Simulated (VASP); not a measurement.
The cost of calculations on MgSn

The system is a crystal of composition MgSn. A run at the r²SCAN level (2 atoms, 15×15×10 k mesh) needed 4.5 min in VASP, with 1 MPI rank on an Intel Xeon Platinum 8488C (Sapphire Rapids). Every run below took under five minutes.

Cell: 2 atoms, space group P-6m2, edges of 3.473, 3.473 and 4.628 Å, angles of 90°, 90° and 120°, 24.17 Å³ per atom. Single points with forces and stress, run with VASP 6.6.1. Settings: plane waves to 520 eV with PAW (Mg, Sn_d); no spin polarisation. Hardware for each run: 1 MPI rank on an Intel Xeon Platinum 8488C (Sapphire Rapids).

Method  k mesh    Gap (eV)  Pressure (GPa)  Wall time  Notes
PBE     18×18×12  none      1.4             4.8 min
r²SCAN  15×15×10  none      0.0             4.5 min    also fields on a grid

No ratio is drawn from the two times, since the runs differ in settings. The time of r²SCAN includes a first step with PBE, which took 52 s.

Each step of the r²SCAN run was launched with:
    mpirun -np 1 vasp_std > vasp.out

Times are wall-clock times, each measured once on a host shared with other jobs, which makes it rough. Results belong to these settings; their convergence is not shown here.
